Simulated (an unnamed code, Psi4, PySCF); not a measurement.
# What PBE and CCSD(T) cost for NbCl5

NbCl5 (SMILES [Cl][Nb]([Cl])([Cl])([Cl])[Cl]) has 6 atoms, and is taken here as neutral and with spin multiplicity 1. A run at the CCSD(T)/def2-TZVPP level (266 basis functions) finished in 5.5 s in the unnamed code, on one NVIDIA H100 GPU and 2 threads of an AMD EPYC 7R13 (Zen 3).

Neighbour distances: Nb–Cl 2.26 to 2.31 Å. Single points, computed with the unnamed code. Settings: core potential.

| Method | Basis | Energy (hartree) | Correlation energy (hartree) | HOMO–LUMO gap (eV) | Wall time | Hardware | Notes |
| --- | --- | --- | --- | --- | --- | --- | --- |
| BLYP-D4 | def2-TZVPP (266 functions) | −2358.34350 | – | 2.91 | 7.5 s | 2 threads, AMD EPYC 7R13 (Zen 3) |  |
| revPBE-D4 | def2-TZVPP (266 functions) | −2358.00531 | – | 2.96 | 7.5 s | 2 threads, AMD EPYC 7R13 (Zen 3) |  |
| B97M-V | def2-TZVPP (266 functions) | −2357.77406 | – | 3.39 | 19 s | 2 threads, AMD EPYC 7R13 (Zen 3) |  |
| r²SCAN-D4 | def2-TZVPP (266 functions) | −2358.24809 | – | 3.27 | 15 s | 2 threads, AMD EPYC 7R13 (Zen 3) | also forces |
| BHLYP-D4 | def2-TZVPP (266 functions) | −2358.23510 | – | 6.90 | 14 s | 2 threads, AMD EPYC 7R13 (Zen 3) |  |
| HSE06-D4 | def2-TZVPP (266 functions) | −2357.54822 | – | 4.12 | 14 s | 2 threads, AMD EPYC 7R13 (Zen 3) |  |
| PBE0-D4 | def2-TZVPP (266 functions) | −2357.58701 | – | 4.89 | 13 s | 2 threads, AMD EPYC 7R13 (Zen 3) |  |
| B2PLYP | def2-TZVPP (266 functions) | −2357.61776 | – | – | 15 s | 2 threads, AMD EPYC 7R13 (Zen 3) | 25 frozen orbitals |
| MP2 | def2-QZVPP (431 functions) | −2355.83532 | −1.57391 | – | 3.1 s | 1 × NVIDIA H100 + 2 threads, AMD EPYC 7R13 (Zen 3) | 25 frozen orbitals |
| RPA@PBE | def2-TZVPP (266 functions) | −2356.30416 | −2.21971 | – | 12 s | 2 threads, AMD EPYC 7R13 (Zen 3) | 25 frozen orbitals |
| CCSD(T) | def2-TZVPP (266 functions) | −2355.73575 | −1.54425 | – | 5.5 s | 1 × NVIDIA H100 + 2 threads, AMD EPYC 7R13 (Zen 3) | 25 frozen orbitals |

At the same numerical settings on the same kind of machine, RPA@PBE/def2-TZVPP took about 0.83 times as long as B2PLYP/def2-TZVPP. A ratio under one can come from fewer iterations or a quieter host. No ratio to B2PLYP/def2-TZVPP is drawn for MP2/def2-QZVPP or CCSD(T)/def2-TZVPP, since the runs differ in hardware or settings.

Neighbour distances: Nb–Cl 2.26 to 2.31 Å. Single points, computed with Psi4 1.11. Settings: def2-TZVP (225 functions); density fitting; core potential.

| Method | Energy (hartree) | Correlation energy (hartree) | HOMO–LUMO gap (eV) | Hardware | Notes |
| --- | --- | --- | --- | --- | --- |
| PBE | −2357.44202 | – | 2.93 | 1 thread, Intel Xeon at 2.5 GHz (Skylake/Cascade Lake) | also forces |
| M06-L | −2358.34698 | – | 3.27 | 1 thread, AMD EPYC 7R43 (Zen 3) | also forces |
| HF | −2354.18257 | – | 11.30 | 1 thread, Intel Xeon at 2.5 GHz (Skylake/Cascade Lake) | also forces |
| B3LYP | −2358.42723 | – | 4.43 | 1 thread, AMD EPYC 7R43 (Zen 3) | also forces |
| DSD-PBEP86 | −2356.61897 | – | – | 1 thread, AMD EPYC 7R13 (Zen 3) | 25 frozen orbitals; density fitting for correlation |
| MP2 | −2355.53844 | −1.35587 | – | 1 thread, Intel Xeon at 2.5 GHz (Skylake/Cascade Lake) | 25 frozen orbitals; density fitting for correlation |

Neighbour distances: Nb–Cl 2.26 to 2.31 Å. Single points, run with PySCF 2.14.0. Settings: density fitting; core potential. Each one ran with 4 threads of an Intel Xeon Platinum 8488C (Sapphire Rapids).

| Method | Basis | Energy (hartree) | Correlation energy (hartree) | HOMO–LUMO gap (eV) | Dipole (D) | Notes |
| --- | --- | --- | --- | --- | --- | --- |
| PBE-D4 | def2-TZVPP (266 functions) | −2357.45883 | – | 2.94 | 0.01 |  |
| r²SCAN-D4 | def2-TZVPP (266 functions) | −2358.24845 | – | 3.26 | 0.01 |  |
| PBE0-D4 | def2-TZVPP (266 functions) | −2357.58705 | – | 4.88 | 0.01 |  |
| PBE-QIDH | def2-TZVPP (266 functions) | −2357.10163 | – | – | – | 25 frozen orbitals |
| MP2 | def2-TZVPP (266 functions) | −2355.62251 | −1.43114 | – | – | 25 frozen orbitals |
| CCSD(T) | def2-SVP (121 functions) | −2354.45748 | −1.07672 | – | – | 25 frozen orbitals |

Neighbour distances at the start: Nb–Cl 2.29 to 2.34 Å. Geometry optimisations, run with the unnamed code. Settings: core potential. Each one ran with 4 threads of an Intel Xeon at 2.5 GHz (Skylake/Cascade Lake).

| Method | Basis | Energy (hartree) | Wall time |
| --- | --- | --- | --- |
| PBE-D4 | def2-SVP (121 functions) | −2356.64979 | 12 s |
| r²SCAN-D4 | def2-TZVPP (266 functions) | −2358.24837 | 1.7 min |
| B3LYP-D4 | def2-TZVPP (266 functions) | −2358.45272 | 88 s |

No ratio to PBE-D4/def2-SVP is drawn for r²SCAN-D4/def2-TZVPP or B3LYP-D4/def2-TZVPP, since the runs differ in settings.

The CCSD(T)/def2-TZVPP run was launched with `dft run in.yaml --threads 2 --pin off --events-out ev --progress --plain --max-ram 22528MiB --backend cuda --devices 0, --max-vram 18GiB`.

Each time is the wall time of a single run on a shared host, where other jobs can slow it. Other jobs may have used the GPU too. The unnamed code was a development build of December 2026, and later builds may differ in speed. Unless noted, its times include a search for a lower state from other starts. The results hold for the settings shown, and need not be converged.
